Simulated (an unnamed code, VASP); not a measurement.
# How long does G₀W₀@PBE take for GaP?

The system is a crystal of composition GaP. A run at the G₀W₀@PBE level (4 atoms, 6×6×6 k mesh) finished in 2.0 min in the unnamed code, on one NVIDIA H100 GPU and 2 threads of an AMD EPYC 7R13 (Zen 3).

Cell: 4 atoms, space group R-3m, edges of 6.811 Å, angles of 33.2°, 21.03 Å³ per atom. Single points, run with the unnamed code. Settings: a 6×6×6 k mesh; no spin polarisation.

| Method | Basis | Gap (eV) | Pressure (GPa) | Largest force (eV/Å) | Wall time | Hardware | Notes |
| --- | --- | --- | --- | --- | --- | --- | --- |
| PBE | PAW, 420 eV | 0.83 | 0.0 | 0.057 | 8.3 s | 1 thread, AMD EPYC (Zen 3) | also forces and stress |
| r²SCAN | PAW, 500 eV | 1.07 | −2.3 | 0.061 | 4.5 s | 2 threads, Intel Xeon Platinum 8488C (Sapphire Rapids) | also forces and stress |
| HSE06 | PAW, 420 eV | 1.46 | −1.8 | 0.061 | 70 s | 1 × NVIDIA H100 + 2 threads, AMD EPYC 7R13 (Zen 3) | also forces, stress and bands on a path |
| PBE0 | PAW, 420 eV | 2.11 | −2.0 | 0.069 | 68 s | 1 × NVIDIA H100 + 2 threads, AMD EPYC 7R13 (Zen 3) | also forces, stress and bands on a path |
| G₀W₀@HSE06 | PAW, 420 eV | 1.58 | – | – | 1.7 min | 1 × NVIDIA H100 + 2 threads, AMD EPYC 7R13 (Zen 3) | 251 empty bands; screening to 120 eV; contour deformation |
| G₀W₀@PBE | PAW, 420 eV | 1.35 | – | – | 2.0 min | 1 × NVIDIA H100 + 2 threads, AMD EPYC 7R13 (Zen 3) | 623 empty bands; screening to 220 eV; contour deformation |
| G₀W₀@PBEsol | PAW, 420 eV | 1.33 | – | – | 1.9 min | 1 × NVIDIA H100 + 2 threads, AMD EPYC 7R13 (Zen 3) | 623 empty bands; screening to 220 eV; contour deformation |

No ratio to PBE is drawn for the higher levels, since the runs differ in hardware and settings. From PBE to HSE06 the gap goes from 0.83 to 1.46 eV. The 1.58 eV of G₀W₀@HSE06 is a quasiparticle gap; its starting point has 1.46 eV.

The cell is the same as above. Single points, run with VASP 6.6.1. Settings: no spin polarisation.

| Method | Basis | k mesh | Gap (eV) | Pressure (GPa) | Largest force (eV/Å) | Hardware | Notes |
| --- | --- | --- | --- | --- | --- | --- | --- |
| PBEsol | PAW (Ga_d, P), 520 eV | 6×6×6 | 0.74 | −2.8 | 0.090 | 1 MPI rank, Intel Xeon Platinum 8488C (Sapphire Rapids) | also forces and stress |
| r²SCAN+rVV10 | PAW (Ga_d, P), 520 eV | 6×6×6 | 1.03 | −3.2 | 0.064 | 1 MPI rank, Intel Xeon Platinum 8488C (Sapphire Rapids) | also forces and stress |
| HSE06 | PAW (Ga_d, P), 400 eV | 3×3×3 | 1.92 | −1.5 | 0.198 | 1 MPI rank, AMD EPYC 9R14 (Zen 4) | also forces and stress |
| G₀W₀@PBE | PAW (Ga_d_GW, P_GW), 500 eV | 2×2×2 | 1.19 | – | – | 4 MPI ranks, Intel Xeon Platinum 8259CL (Cascade Lake) | 208 bands; screening to 100 eV; PRECFOCK = Fast |
| QSGW₀@PBE | PAW (Ga_d_GW, P_GW), 500 eV | 2×2×2 | 1.30 | – | – | 4 MPI ranks, Intel Xeon 6975P-C (Granite Rapids) | 208 bands; screening to 100 eV; 4 iterations; PRECFOCK = Fast |
| evGW₀@PBE | PAW (Ga_d_GW, P_GW), 500 eV | 2×2×2 | 1.25 | – | – | 4 MPI ranks, Intel Xeon 6975P-C (Granite Rapids) | 208 bands; screening to 100 eV; 4 iterations; low-scaling algorithm; PRECFOCK = Fast |

The gap is 0.29 eV wider with r²SCAN+rVV10 than with PBEsol. The 1.19 eV of G₀W₀@PBE is a quasiparticle gap; its starting point has 0.78 eV.

The starting cell is the same as above. Relaxations of cell and atoms, computed with VASP 6.6.1. Settings: plane waves to 600 eV with PAW (Ga_d, P); a 6×6×6 k mesh; no spin polarisation. Hardware for each run: 1 MPI rank on an Intel Xeon Platinum 8488C (Sapphire Rapids).

| Method | Relaxed volume (Å³/atom) | Gap (eV) |
| --- | --- | --- |
| PBEsol | 20.18 | 0.69 |
| r²SCAN-D4 | 20.07 | 1.03 |

The cell relaxes to 20.07 Å³ per atom with r²SCAN-D4, against 20.18 with PBEsol.

Each step of the r²SCAN-D4 run was launched with `mpirun -np 1 vasp_std > vasp.out`.

Times are wall-clock times, each measured once on a shared host, where other jobs can slow it. Other jobs may have used the GPU too. The unnamed code was a development build of December 2026, and later builds may differ in speed. Gaps are read on the k mesh, which can miss the band edges. The 2×2×2 mesh is coarse. Results belong to these settings; their convergence is not shown here.
